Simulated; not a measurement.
# C4H5FGeO: results and run times by method

C4H5FGeO (SMILES Fc1coc[c]1[GeH3]) has 12 atoms, and is taken here as neutral and with spin multiplicity 1. A run at the CCSD(T)/def2-SVP level (141 basis functions) took 18 s, on 2 threads of an Intel Xeon 6975P-C (Granite Rapids). Every run below took under a minute.

Neighbour distances include: Ge–C 1.94 Å, C–F 1.33 Å, C–O 1.35 to 1.36 Å, C–C 1.36 to 1.43 Å. Single points, computed with an electronic-structure code. Hardware for each run: 2 threads of an Intel Xeon 6975P-C (Granite Rapids).
- MP2 (def2-TZVPP, 304 functions; 15 frozen orbitals): 9.9 s; energy −2405.49346 hartree, correlation energy −1.36496 hartree
- CCSD(T) (def2-SVP, 141 functions; 15 frozen orbitals): 18 s; energy −2404.66442 hartree, correlation energy −1.18510 hartree

No cost ratio is given, since the runs differ in settings.

Another geometry was used too. Neighbour distances include: Ge–C 1.93 Å, C–F 1.34 Å, C–O 1.34 to 1.35 Å, C–C 1.36 to 1.42 Å. Single point, computed with an electronic-structure code. Settings: def2-SVP (141 functions); no search from other starts. r²SCAN-D4 took 1.6 s on 2 threads of an Intel Xeon 6975P-C (Granite Rapids). Result: energy −2406.77261 hartree, HOMO–LUMO gap 5.16 eV.

The CCSD(T)/def2-SVP run was launched with `dft run input.yaml --threads 2 --pin off --max-ram 5220MiB --events-out events.jsonl --progress --plain --runs-dir runs`.

Times are wall-clock times, each measured once on a host shared with other jobs, which makes it rough. The times of the program are those of a development build of December 2026. Unless noted, its times include a search for a lower state from other starts. Results belong to these settings; their convergence is not shown here.
